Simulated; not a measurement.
What PBE and HSE06 cost for TcS4

TcS4 has 5 atoms, and is taken here as neutral and with spin multiplicity 2. A run at the HSE06-D4/def2-TZVPD level (224 basis functions) needed 1.7 min, on 2 threads of an Arm Neoverse N1, building on an earlier run. Every run below took under five minutes.

Neighbour distances: Tc–S 2.12 Å. Single points, run with an electronic-structure code. Settings: def2-TZVPD (224 functions); unrestricted; no search from other starts; core potential; started from an earlier run. Each run used 2 threads of an Arm Neoverse N1.

Method      Energy (hartree)  Wall time
LDA         −1668.20703       32 s
PBE-D4      −1673.15677       71 s
r²SCAN-D4   −1673.70867       2.3 min
HSE06-D4    −1673.14958       1.7 min
PBE0-D4     −1673.17689       1.8 min
r²SCANh-D4  −1673.65831       2.9 min

No ratio to PBE-D4 is drawn for the higher levels, because of a start from an earlier run.

The HSE06-D4 run was launched with:
    dft run in.yaml --threads 2 --pin off --events-out ev --progress --plain --max-ram 4352MiB

Each time is the wall time of a single run on a host shared with other jobs, which makes it rough. The times of the program are those of a development build of December 2026. The results hold for the settings shown, and need not be converged.
